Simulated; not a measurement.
# NaBH2Se at 2 levels of theory: results, times and hardware

NaBH2Se (SMILES B[Se][Na]) has 5 atoms, and is taken here as neutral and with spin multiplicity 1. A geometry optimisation at the PBE0-D4/def2-TZVP level (123 basis functions) finished in 36 s, on 2 threads of an Arm Neoverse V2. Every run below took under a minute.

Neighbour distances at the start: Na–Se 2.55 Å, B–Se 1.87 Å, B–H 1.17 Å. Geometry optimisations, run with an electronic-structure code.

| Method | Basis | Energy (hartree) | Dipole (D) | Wall time | Hardware |
| --- | --- | --- | --- | --- | --- |
| B3LYP | def2-SVP (71 functions) | −2589.62884 | 7.81 | 39 s | 1 thread, Intel Xeon Platinum 8375C (Ice Lake) |
| PBE0-D4 | def2-TZVP (123 functions) | −2589.53586 | 8.00 | 36 s | 2 threads, Arm Neoverse V2 |

No ratio is drawn from the two times, since the runs differ in hardware and settings.

The PBE0-D4/def2-TZVP run was launched with `dft run in.yaml --threads 2 --pin off --events-out ev --progress --plain --max-ram 4352MiB`.

Times are wall-clock times, each measured once on a shared host, where other jobs can slow it. The times of the program are those of a development build of December 2026. Unless noted, its times include a search for a lower state from other starts. The results hold for the settings shown, and need not be converged.
